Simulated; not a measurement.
# How long does CCSD(T) take for Be2Se2?

Be2Se2 has 4 atoms, and is taken here with a charge of +1 and with spin multiplicity 2. A run at the CCSD(T)/def2-TZVPP level (134 basis functions) finished in 65 s, on 4 threads of an Arm Neoverse V2, building on an earlier run. Every run below took under five minutes.

Neighbour distances: Se–Se 2.52 Å, Be–Se 2.12 Å. Single points, computed with an electronic-structure code. Settings: unrestricted; no search from other starts; started from an earlier run. Each one ran with 4 threads of an Arm Neoverse V2.

| Method | Basis | Energy (hartree) | Correlation energy (hartree) | Wall time | Notes |
| --- | --- | --- | --- | --- | --- |
| PBE-D4 | def2-TZVP (134 functions) | −4831.56965 | – | 1.9 s | also forces |
| B97M-V | def2-TZVP (134 functions) | −4831.50482 | – | 8.0 s |  |
| r²SCAN-D4 | def2-TZVP (134 functions) | −4832.30254 | – | 4.9 s |  |
| PBE0-D4 | def2-TZVP (134 functions) | −4831.72307 | – | 2.5 s |  |
| r²SCAN0-D4 | def2-TZVP (134 functions) | −4832.28095 | – | 9.0 s |  |
| CCSD(T) | def2-TZVPP (134 functions) | −4829.39429 | −0.68281 | 65 s | 18 frozen orbitals |

No ratio to PBE-D4/def2-TZVP is drawn for the higher levels, since the runs differ in settings. The T1 diagnostic reaches 0.058, so coupled cluster is less dependable here than usual.

The CCSD(T)/def2-TZVPP run was launched with `dft run in.yaml --threads 4 --pin off --events-out ev --progress --plain --max-ram 3916MiB`.

Each time is the wall time of a single run on a host shared with other jobs, which makes it rough. The program was a development build of December 2026, and later builds may differ in speed. Results belong to these settings; their convergence is not shown here.
